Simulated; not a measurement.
Timings for C2H5MgSi: r²SCAN, CCSD(T) and more

C2H5MgSi (SMILES C[Si+]1[CH2][Mg]1) has 9 atoms, and is taken here with a charge of +1 and with spin multiplicity 1. A run at the CCSD(T)/def2-TZVP level (161 basis functions) needed 43 s, on 2 threads of an Arm Neoverse V2. Every run below took under a minute.

Neighbour distances: Mg–Si 2.47 Å, Si–C 1.81 to 1.86 Å, Mg–C 2.25 Å, C–H 1.10 to 1.11 Å. Single points, computed with an electronic-structure code. Hardware for each run: 2 threads of an Arm Neoverse V2.

Method   Basis                       Energy (hartree)  Correlation energy (hartree)  HOMO–LUMO gap (eV)  Wall time  Notes
PBE0     def2-TZVPD (197 functions)  −568.20124        –                             3.19                6.3 s      also forces
CCSD(T)  def2-TZVP (161 functions)   −567.62900        −0.69731                      –                   43 s       8 frozen orbitals

No ratio is drawn from the two times, since the runs differ in settings.

Another geometry was used too. Neighbour distances: Mg–Si 2.59 Å, Si–C 1.92 Å, Mg–C 2.10 Å, C–H 1.09 to 1.10 Å. Single point, computed with an electronic-structure code. Settings: def2-SVP (89 functions); no search from other starts. r²SCAN-D4 took 1.8 s on 2 threads of an Arm Neoverse V2. Result: energy −568.14595 hartree.

The CCSD(T)/def2-TZVP run was launched with:
    dft run input.yaml --threads 2 --pin off --max-ram 4350MiB --events-out events.jsonl --progress --plain --runs-dir runs

Each time is the wall time of a single run on a host shared with other jobs, which makes it rough. The times of the program are those of a development build of December 2026. Unless noted, its times include a search for a lower state from other starts. Results belong to these settings; their convergence is not shown here.
